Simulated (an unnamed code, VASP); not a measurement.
# How long does r²SCAN take for TaFeSe3?

The system is a crystal of composition TaFeSe3. A run at the r²SCAN level (10 atoms, 5×8×4 k mesh) finished in 9.7 min in the unnamed code, on 1 thread of an AMD EPYC 7R43 (Zen 3), building on an earlier run.

Cell: 10 atoms, space group P2_1, edges of 6.868, 3.361 and 9.241 Å, angles of 90°, 109.2° and 90°, 20.15 Å³ per atom. Single point with forces, stress and fields on a grid, computed with VASP 6.6.1. Settings: plane waves to 600 eV with PAW (Fe, Se, Ta_pv); a 5×8×3 k mesh; no spin polarisation; LDA. Result: no gap, pressure −4.2 GPa, largest force 1.832 eV/Å.

The forces show that the atoms are well away from equilibrium.

Another cell: 10 atoms, space group P2_1, edges of 7.048, 3.449 and 9.483 Å, angles of 90°, 109.2° and 90°, 21.77 Å³ per atom. Single point with forces, stress, bands on a path, DOS, Bader charges, populations and fields on a grid, computed with the unnamed code. Settings: plane waves to 500 eV with PAW; a 5×8×4 k mesh; no spin polarisation; started from an earlier run. r²SCAN took 9.7 min on 1 thread of an AMD EPYC 7R43 (Zen 3). Result: no gap, pressure −6.9 GPa, largest force 2.390 eV/Å.

The forces show that the atoms are well away from equilibrium.

The r²SCAN run was launched with `dft run input.yaml --threads 1 --pin off --max-ram 2560MiB --backend cpu --events-out ev --progress --plain --runs-dir out`.

Each time is the wall time of a single run on a shared host, where other jobs can slow it. The unnamed code was a development build of December 2026, and later builds may differ in speed. Results belong to these settings; their convergence is not shown here.
